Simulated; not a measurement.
# Timings for Cd17Ge15As32: PBEsol and HSE06

The system is a supercell of composition Cd17Ge15As32. A run at the HSE06 level (64 atoms, 1×1×1 shifted k mesh) took 4.6 min, on one NVIDIA H100 GPU and 4 threads of an AMD EPYC 7R13 (Zen 3). Every run below took under five minutes.

Cell: 64 atoms, edges of 11.892, 11.892 and 11.306 Å, angles of 90°, 24.98 Å³ per atom. Single point with forces, populations and analysis of states, run with an electronic-structure code. Settings: plane waves to 420 eV with PAW; a 1×1×1 shifted k mesh; no spin polarisation; symmetry off. HSE06 took 4.6 min on one NVIDIA H100 GPU and 4 threads of an AMD EPYC 7R13 (Zen 3). Result: largest force 0.256 eV/Å.

At one k point in this cell, the results of HSE06 may be off. A busy host probably lengthened the run of HSE06.

Starting cell: 64 atoms, edges of 11.892, 11.892 and 11.306 Å, angles of 90°, 24.98 Å³ per atom. Its atoms' positions may differ from those above. Relaxation of the atoms, computed with an electronic-structure code. Further output: populations. Settings: plane waves to 420 eV with PAW; a 1×1×1 shifted k mesh; no spin polarisation; symmetry off. PBEsol took 39 s on one NVIDIA H100 GPU and 4 threads of an AMD EPYC 7R13 (Zen 3). Result: gap 0.17 eV.

A busy host probably lengthened the run of PBEsol.

The HSE06 run was launched with `dft run in.yaml --threads 4 --pin off --max-ram 42750MiB --runs-dir r --events-out ev --progress --plain --backend cuda --devices 0, --max-vram 37GiB`.

Each time is the wall time of a single run on a host shared with other jobs, which makes it rough. Other jobs may have used the GPU too. The times of the program are those of a development build of December 2026. Gaps lie between the cell's highest filled and lowest empty level on the k mesh. The results hold for the settings shown, and need not be converged.
